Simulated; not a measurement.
What PBE and CCSD(T) cost for CH8FNOSi2

CH8FNOSi2 (SMILES CN([SiH2]O)[SiH2]F) has 14 atoms, and is taken here as neutral and with spin multiplicity 1. A run at the CCSD(T)/def2-TZVPP level (320 basis functions) took 4.6 s, on one NVIDIA H100 GPU and 2 threads of an AMD EPYC 7R13 (Zen 3). Every run below took under ten seconds.

Neighbour distances include: Si–F 1.60 Å, Si–O 1.64 Å, Si–N 1.71 to 1.73 Å, C–N 1.47 Å. Single points, run with an electronic-structure code. Each one ran with one NVIDIA H100 GPU and 2 threads of an AMD EPYC 7R13 (Zen 3).

Method     Basis                       Energy (hartree)  Correlation energy (hartree)  HOMO–LUMO gap (eV)  Dipole (D)  Wall time  Notes
PBE-D4     def2-TZVPP (320 functions)  −851.42429        –                             5.88                0.56        4.2 s      also forces
r²SCAN-D4  def2-TZVPP (320 functions)  −851.84107        –                             6.62                0.56        3.7 s      also forces
PBE0-D4    def2-TZVPP (320 functions)  −851.49620        –                             8.07                –           2.0 s
ωB97M-V    def2-TZVPP (320 functions)  −851.89001        –                             11.91               0.55        4.8 s      also forces
ωB97X-V    def2-TZVPP (320 functions)  −851.84798        –                             12.39               –           2.8 s
B2PLYP     def2-TZVPP (320 functions)  −851.60484        –                             –                   –           3.6 s      14 frozen orbitals
MP2        def2-QZVPP (608 functions)  −850.70168        −1.21083                      –                   –           4.8 s      14 frozen orbitals
CCSD(T)    def2-TZVPP (320 functions)  −850.66705        −1.20863                      –                   –           4.6 s      14 frozen orbitals

No ratio to PBE-D4/def2-TZVPP is drawn for the higher levels, because of different settings or a GPU on a shared host. A busy host probably lengthened the run of PBE-D4/def2-TZVPP.

The CCSD(T)/def2-TZVPP run was launched with:
    dft run in.yaml --threads 2 --pin off --events-out ev --progress --plain --max-ram 22528MiB --backend cuda --devices 0, --max-vram 18GiB

Times are wall-clock times, each measured once on a host shared with other jobs, which makes it rough. Other jobs may have used the GPU too. The times of the program are those of a development build of December 2026. Unless noted, its times include a search for a lower state from other starts. Results belong to these settings; their convergence is not shown here.
